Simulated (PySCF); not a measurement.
# The cost of calculations on C5H10BrO3

C5H10BrO3 (SMILES [O-]C(O)(O)CCCCBr) has 19 atoms, and is taken here with a charge of −1 and with spin multiplicity 1. A run at the B3LYP/aug-pcseg-1 level (310 basis functions) needed 56 s in PySCF, on 1 thread of an Arm Neoverse V2. Every run below took under a minute.

Neighbour distances include: C–Br 1.97 Å, C–O 1.30 to 1.46 Å, C–C 1.51 to 1.55 Å, O–H 0.96 Å. Single points, computed with PySCF 2.14.0 (with in-house routines). Settings: density fitting. Each run used 1 thread of an Arm Neoverse V2.

| Method | Basis | Energy (hartree) | HOMO–LUMO gap (eV) | Wall time |
| --- | --- | --- | --- | --- |
| B3LYP | aug-pcseg-1 (310 functions) | −2996.13150 | 3.52 | 56 s |
| HSE06 | def2-SVP (194 functions) | −2995.04508 | 3.53 | 32 s |
| ωB97X-D3(BJ) | aug-cc-pVDZ (310 functions) | −2996.54388 | 7.27 | 46 s |

No ratio to B3LYP/aug-pcseg-1 is drawn for HSE06/def2-SVP or ωB97X-D3(BJ)/aug-cc-pVDZ, since the runs differ in settings.

Each time is the wall time of a single run on a shared host, where other jobs can slow it. The results hold for the settings shown, and need not be converged.
